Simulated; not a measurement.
# Timings for Al7P7H20: PBE and PBE0

Al7P7H20 has 34 atoms, and is taken here as neutral and with spin multiplicity 3, which need not be its ground state. A run at the PBE0-D4/def2-TZVP level (638 basis functions) finished in 19 s, on one NVIDIA H100 GPU and 2 threads of an AMD EPYC 7R13 (Zen 3). Every run below took under a minute.

Neighbour distances: Al–P 2.37 to 2.48 Å, P–H 1.43 to 1.44 Å, Al–H 1.59 to 1.61 Å. Single points, computed with an electronic-structure code. Settings: def2-TZVP (638 functions); unrestricted; no search from other starts; density fitting. Each one ran with one NVIDIA H100 GPU and 2 threads of an AMD EPYC 7R13 (Zen 3).

| Method | Energy (hartree) | Wall time | Notes |
| --- | --- | --- | --- |
| PBE-D4 | −4096.77207 | 19 s | started from an earlier run |
| PBE0-D4 | −4097.14401 | 19 s |  |

No cost ratio is given, since the runs differ in settings.

The PBE0-D4 run was launched with `dft run in.yaml --threads 2 --pin off --events-out ev --progress --plain --max-ram 32768MiB --backend cuda --devices 0, --max-vram 18GiB`.

Times are wall-clock times, each measured once on a host shared with other jobs, which makes it rough. Other jobs may have used the GPU too. The program was a development build of December 2026, and later builds may differ in speed. The results hold for the settings shown, and need not be converged.
